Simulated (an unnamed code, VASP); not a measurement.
# The cost of calculations on VCuO2

The system is a crystal of composition VCuO2. A run at the r²SCAN level (4 atoms, 10×10×10 k mesh) finished in 5.1 min in VASP, with 1 MPI rank on an Intel Xeon Platinum 8559C (Emerald Rapids).

Starting cell: 4 atoms, space group R-3m, edges of 6.074 Å, angles of 28.9°, 11.56 Å³ per atom. Relaxation of cell and atoms, run with the unnamed code. Settings: plane waves to 420 eV with PAW; an 18×18×18 k mesh; no spin polarisation; PBE. Result: relaxed volume 10.38 Å³/atom, no gap.

Another cell: 4 atoms, space group R-3m, edges of 2.866, 2.866 and 6.144 Å, angles of 103.5°, 103.5° and 60°, 10.52 Å³ per atom. Single point with forces, stress and fields on a grid, computed with VASP 6.6.1. Settings: plane waves to 660 eV with PAW (Cu, O, V_sv); a 10×10×10 k mesh; no spin polarisation. r²SCAN took 5.1 min with 1 MPI rank on an Intel Xeon Platinum 8559C (Emerald Rapids). Result: no gap, pressure 40.0 GPa, largest force 5.857 eV/Å.

The forces show that the atoms are well away from equilibrium. The time of r²SCAN includes a first step with PBE, which took 81 s.

Each step of the r²SCAN run was launched with `mpirun -np 1 vasp_std > vasp.out`.

Each time is the wall time of a single run on a host shared with other jobs, which makes it rough. The unnamed code was a development build of December 2026. The results hold for the settings shown, and need not be converged.
